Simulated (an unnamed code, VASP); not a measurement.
# Cs2NaBr3 at 2 levels of theory: results, times and hardware

The system is a crystal of composition Cs2NaBr3. A relaxation of cell and atoms at the r²SCAN+rVV10 level (6 atoms, 6×6×6 k mesh) needed 2.3 min in the unnamed code, on 2 threads of an AMD EPYC 7R13 (Zen 3).

Starting cell: 6 atoms, space group Immm, edges of 8.409 Å, angles of 147.8°, 131.3° and 59.6°, 39.37 Å³ per atom. Relaxation of cell and atoms, run with the unnamed code. Settings: plane waves to 500 eV with PAW; a 6×6×6 k mesh; no spin polarisation. r²SCAN+rVV10 took 2.3 min on 2 threads of an AMD EPYC 7R13 (Zen 3). Result: relaxed volume 39.29 Å³/atom, gap 4.53 eV.

The cell is the same as at the start above. Single point with forces, stress and fields on a grid, run with VASP 6.6.1. Settings: plane waves to 500 eV with PAW (Br, Cs_sv, Na_pv); a 6×6×6 k mesh; no spin polarisation; PBEsol. Result: gap 3.98 eV, pressure 0.1 GPa, largest force 0.009 eV/Å.

The r²SCAN+rVV10 run was launched with `dft run input.yaml --threads 2 --pin off --max-ram 20275MiB --backend cpu --events-out ev --progress --plain --runs-dir out`.

Times are wall-clock times, each measured once on a shared host, where other jobs can slow it. The unnamed code was a development build of December 2026, and later builds may differ in speed. Gaps are read on the k mesh, which can miss the band edges. Results belong to these settings; their convergence is not shown here.
